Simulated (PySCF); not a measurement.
# C2H7NP2Si at 5 levels of theory: results, times and hardware

C2H7NP2Si (SMILES C#C[Si](N)(P)P) has 13 atoms, and is taken here as neutral and with spin multiplicity 1. An NMR calculation at the B3LYP/pcSseg-1 level (158 basis functions) needed 16 s in PySCF, on 1 thread of an Arm Neoverse V2.

Neighbour distances include: Si–P 2.26 Å, Si–N 1.73 Å, Si–C 1.84 Å, C–C 1.22 Å. NMR calculations, run with PySCF 2.14.0 (with in-house routines). Settings: pcSseg-1 (158 functions); density fitting. Hardware for each run: 1 thread of an Arm Neoverse V2.
- BLYP: 20 s; mean C shielding 79.3 ppm, mean H shielding 29.84 ppm, HOMO–LUMO gap 4.92 eV
- PBE: 21 s; mean C shielding 82.1 ppm, mean H shielding 29.58 ppm, HOMO–LUMO gap 4.92 eV
- B3LYP: 16 s; mean C shielding 81.3 ppm, mean H shielding 29.86 ppm, HOMO–LUMO gap 6.49 eV
- CAM-B3LYP: 21 s; mean C shielding 82.0 ppm, mean H shielding 29.83 ppm, HOMO–LUMO gap 9.23 eV
- PBE0: 16 s; mean C shielding 84.7 ppm, mean H shielding 29.66 ppm, HOMO–LUMO gap 6.89 eV

At the same numerical settings on the same kind of machine, PBE0 took about 0.75 times as long as PBE. A ratio under one can come from fewer iterations or a quieter host.

Times are wall-clock times, each measured once on a shared host, where other jobs can slow it. Results belong to these settings; their convergence is not shown here.
